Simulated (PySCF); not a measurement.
C5H5FO3 at 2 levels of theory: results, times and hardware

C5H5FO3 (SMILES O=COC1COC=C1F) has 14 atoms, and is taken here as neutral and with spin multiplicity 1. An NMR calculation at the B97-2/pcSseg-1 level (178 basis functions) needed 37 s in PySCF, on 1 thread of an Arm Neoverse N1. Every run below took under a minute.

Neighbour distances: C–F 1.34 Å, C–O 1.19 to 1.44 Å, C–C 1.33 to 1.54 Å, C–H 1.07 to 1.10 Å. NMR calculations, computed with PySCF 2.14.0 (with in-house routines). Settings: pcSseg-1 (178 functions); density fitting. Each one ran with 1 thread of an Arm Neoverse N1.

Method  Mean C shielding (ppm)  Mean H shielding (ppm)  HOMO–LUMO gap (eV)  Wall time  Notes
KT3     68.8                    25.45                   4.33                36 s       continuum solvent, chloroform
B97-2   65.6                    25.65                   6.31                37 s       also field gradients

No cost ratio is given, since the runs differ in settings.

Each time is the wall time of a single run on a host shared with other jobs, which makes it rough. The results hold for the settings shown, and need not be converged.
